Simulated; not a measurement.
# C6H16AlN: results and run times by method

C6H16AlN (SMILES C[CH](C)[Al]([NH2])[CH](C)C) has 24 atoms, and is taken here as neutral and with spin multiplicity 1. A run at the CCSD(T)/def2-TZVPP level (483 basis functions) needed 27 s, on one NVIDIA H100 GPU and 4 threads of an AMD EPYC 7R13 (Zen 3). Every run below took under a minute.

Neighbour distances include: Al–N 1.78 Å, Al–C 1.97 Å, C–C 1.53 Å, N–H 1.01 Å. Single points, run with an electronic-structure code. Hardware for each run: one NVIDIA H100 GPU and 4 threads of an AMD EPYC 7R13 (Zen 3).

| Method | Basis | Energy (hartree) | Correlation energy (hartree) | HOMO–LUMO gap (eV) | Dipole (D) | Wall time | Notes |
| --- | --- | --- | --- | --- | --- | --- | --- |
| LDA | def2-TZVPP (483 functions) | −531.83597 | – | 4.50 | – | 2.3 s |  |
| BLYP-D4 | def2-TZVPP (483 functions) | −535.48883 | – | 4.70 | – | 2.9 s |  |
| B97M-V | def2-TZVPP (483 functions) | −535.55917 | – | 5.10 | – | 3.5 s |  |
| r²SCAN-D4 | def2-TZVPP (483 functions) | −535.41261 | – | 5.23 | 0.76 | 3.1 s | also forces |
| BHLYP-D4 | def2-TZVPP (483 functions) | −535.45282 | – | 8.56 | – | 2.9 s |  |
| HSE06-D4 | def2-TZVPP (483 functions) | −535.13142 | – | 5.90 | – | 3.3 s |  |
| PBE0-D4 | def2-TZVPP (483 functions) | −535.15704 | – | 6.67 | – | 2.4 s |  |
| PBE-QIDH | def2-TZVPP (483 functions) | −535.01750 | – | – | – | 4.9 s | 12 frozen orbitals |
| MP2 | def2-QZVPP (949 functions) | −534.51635 | −1.44743 | – | – | 6.5 s | 12 frozen orbitals |
| RPA@PBE | def2-TZVPP (483 functions) | −535.26156 | −2.29177 | – | – | 6.5 s | 12 frozen orbitals |
| CCSD(T) | def2-TZVPP (483 functions) | −534.54764 | −1.49995 | – | – | 27 s | 12 frozen orbitals |

No ratio to LDA/def2-TZVPP is drawn for the higher levels, because of different settings or a GPU on a shared host.

The CCSD(T)/def2-TZVPP run was launched with `dft run in.yaml --threads 4 --pin off --events-out ev --progress --plain --max-ram 66560MiB --backend cuda --devices 0, --max-vram 37GiB`.

Times are wall-clock times, each measured once on a shared host, where other jobs can slow it. Other jobs may have used the GPU too. The times of the program are those of a development build of December 2026. Unless noted, its times include a search for a lower state from other starts. Results belong to these settings; their convergence is not shown here.
